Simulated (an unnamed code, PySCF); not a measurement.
# What LDA and PBE0 cost for C2H3O2

C2H3O2 (SMILES C=[O+]C=O) has 7 atoms, and is taken here with a charge of +1 and with spin multiplicity 1. A run at the PBE0-D3(BJ)/def2-TZVP level (142 basis functions) finished in 2.4 s in PySCF, on 1 thread of an AMD EPYC 7B13 (Zen 3).

Neighbour distances: C–O 1.15 to 1.61 Å, C–H 1.10 to 1.11 Å. Single points, run with PySCF 2.14.0 (with in-house routines). Settings: def2-TZVP (142 functions); density fitting. Each one ran with 1 thread of an AMD EPYC 7B13 (Zen 3).
- LDA: 5.7 s; energy −226.41669 hartree, HOMO–LUMO gap 3.64 eV
- BHandHLYP: 2.3 s; energy −228.07876 hartree, HOMO–LUMO gap 9.42 eV
- PBE0-D3(BJ): 2.4 s; energy −227.94980 hartree, HOMO–LUMO gap 6.57 eV
- ωB97X-D3(BJ): 2.9 s; energy −228.25822 hartree, HOMO–LUMO gap 11.52 eV

No ratio to LDA is drawn for BHandHLYP, PBE0-D3(BJ) or ωB97X-D3(BJ), because of a very short run.

Neighbour distances at the start: C–O 1.16 to 1.71 Å, C–H 1.11 to 1.12 Å. Geometry optimisations, run with the unnamed code. Settings: def2-SVP (71 functions). Hardware for each run: 1 thread of an Arm Neoverse V2.
- HF: energy −226.70876 hartree
- ωB97X-V: energy −227.86434 hartree

The ωB97X-V/def2-SVP run was launched with `dft run input.yaml --threads 1 --pin off --max-ram 2560MiB --backend cpu --events-out ev --progress --plain --runs-dir out`.

Each time is the wall time of a single run on a shared host, where other jobs can slow it. The unnamed code was a development build of December 2026. Results belong to these settings; their convergence is not shown here.
